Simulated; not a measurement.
# The cost of calculations on Be4O3

Be4O3 has 7 atoms, and is taken here as neutral and with spin multiplicity 1. A run at the CCSD(T)/def2-TZVPP level (169 basis functions) finished in 51 s, on 4 threads of an Arm Neoverse V2, building on an earlier run.

Neighbour distances: O–O 1.53 Å, Be–O 1.45 to 1.65 Å, Be–Be 2.09 to 2.37 Å. Single points, computed with an electronic-structure code. Settings: no search from other starts; started from an earlier run. Each run used 4 threads of an Arm Neoverse V2.

| Method | Basis | Energy (hartree) | Correlation energy (hartree) | HOMO–LUMO gap (eV) | Dipole (D) | Wall time | Notes |
| --- | --- | --- | --- | --- | --- | --- | --- |
| PBE-D4 | def2-TZVP (169 functions) | −284.46858 | – | 1.85 | 1.25 | 1.3 s | also forces |
| r²SCAN-D4 | def2-TZVP (169 functions) | −284.66891 | – | 2.31 | – | 2.4 s |  |
| HSE06-D4 | def2-TZVP (169 functions) | −284.45544 | – | 2.95 | – | 1.6 s |  |
| PBE0-D4 | def2-TZVP (169 functions) | −284.47063 | – | 3.70 | – | 1.6 s |  |
| ωB97M-V | def2-TZVP (169 functions) | −284.73313 | – | 7.11 | – | 4.9 s |  |
| MP2 | def2-TZVP (169 functions) | −284.25298 | −0.97502 | – | – | 1.4 s | 3 frozen orbitals |
| CCSD(T) | def2-TZVPP (169 functions) | −284.31681 | −1.03885 | – | – | 51 s | 3 frozen orbitals |

No ratio to PBE-D4/def2-TZVP is drawn for the higher levels, since the runs differ in settings.

The CCSD(T)/def2-TZVPP run was launched with `dft run in.yaml --threads 4 --pin off --events-out ev --progress --plain --max-ram 4787MiB`.

Times are wall-clock times, each measured once on a shared host, where other jobs can slow it. The times of the program are those of a development build of December 2026. Results belong to these settings; their convergence is not shown here.
